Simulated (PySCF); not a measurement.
# C6H12F2: results and run times by method

C6H12F2 (SMILES CC(C)CCC(F)F) has 20 atoms, and is taken here as neutral and with spin multiplicity 1. A run at the PBE0/def2-SVP level (172 basis functions) took 9.4 s in PySCF, on 1 thread of an Intel Xeon 6975P-C (Granite Rapids). Every run below took under a minute.

Neighbour distances: C–F 1.36 Å, C–C 1.52 to 1.54 Å, C–H 1.09 to 1.10 Å. NMR calculation, run with PySCF 2.14.0 (with in-house routines). Settings: pcSseg-1 (196 functions); density fitting; continuum solvent, dichloromethane. mPW1PW91 took 23 s on 1 thread of an Intel Xeon 6975P-C (Granite Rapids). Result: mean C shielding 142.0 ppm, mean H shielding 30.01 ppm, HOMO–LUMO gap 10.49 eV.

The geometry is the same as above. Single point, run with PySCF 2.14.0 (with in-house routines). Settings: def2-SVP (172 functions); density fitting; continuum solvent, dichloromethane. PBE0 took 9.4 s on 1 thread of an Intel Xeon 6975P-C (Granite Rapids). Result: energy −434.76504 hartree, HOMO–LUMO gap 10.63 eV, dipole 2.66 D.

Each time is the wall time of a single run on a host shared with other jobs, which makes it rough. The results hold for the settings shown, and need not be converged.
